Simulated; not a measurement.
# Timings for CFOS2: HF and r²SCAN

CFOS2 (SMILES F[S].[O][C][S]) has 5 atoms, and is taken here as neutral and with spin multiplicity 2. A run at the r²SCAN-D4/def2-SVP level (78 basis functions) finished in 20 s, on 1 thread of an AMD EPYC (Zen 3).

Neighbour distances: S–F 1.64 Å, C–S 1.54 Å, C–O 1.16 Å. No bond of normal length joins COS and SF, which come within 2.53 Å. Single points, run with an electronic-structure code. Settings: unrestricted. Each one ran with 1 thread of an AMD EPYC (Zen 3).

| Method | Basis | Energy (hartree) | Wall time | Notes |
| --- | --- | --- | --- | --- |
| r²SCAN-D4 | def2-SVP (78 functions) | −1008.92728 | 20 s | no search from other starts |
| HF | STO-3G (33 functions) | −995.54575 | 4.8 s |  |

No ratio is drawn from the two times, since the runs differ in settings. A busy host probably lengthened the run of HF/STO-3G.

The r²SCAN-D4/def2-SVP run was launched with `dft run input.yaml --threads 1 --pin off --max-ram 2610MiB --events-out events.jsonl --progress --plain --runs-dir runs`.

Each time is the wall time of a single run on a shared host, where other jobs can slow it. The times of the program are those of a development build of December 2026. Unless noted, its times include a search for a lower state from other starts. The results hold for the settings shown, and need not be converged.
